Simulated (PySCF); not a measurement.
# What KT3 and PBE0 cost for C4H4BrCl2F

C4H4BrCl2F (SMILES FC1CC(Cl)(Br)C1Cl) has 12 atoms, and is taken here as neutral and with spin multiplicity 1. A run at the PBE0/def2-SVP level (158 basis functions) finished in 6.0 s in PySCF, on 1 thread of an AMD EPYC 9R45 (Zen 5).

Neighbour distances include: C–Br 1.95 Å, C–Cl 1.76 to 1.77 Å, C–F 1.36 Å, C–C 1.53 to 1.54 Å. Single point, run with PySCF 2.14.0 (with in-house routines). Settings: def2-SVP (158 functions); density fitting; continuum solvent, benzene. PBE0 took 6.0 s on 1 thread of an AMD EPYC 9R45 (Zen 5). Result: energy −3747.53812 hartree, HOMO–LUMO gap 7.40 eV, dipole 1.74 D.

The geometry is the same as above. NMR calculation, computed with PySCF 2.14.0 (with in-house routines). Settings: pcSseg-1 (194 functions); density fitting; continuum solvent, benzene. KT3 took 12 s on 1 thread of an AMD EPYC 9R45 (Zen 5). Result: mean C shielding 101.6 ppm, mean H shielding 27.39 ppm, HOMO–LUMO gap 5.04 eV.

Times are wall-clock times, each measured once on a shared host, where other jobs can slow it. Results belong to these settings; their convergence is not shown here.
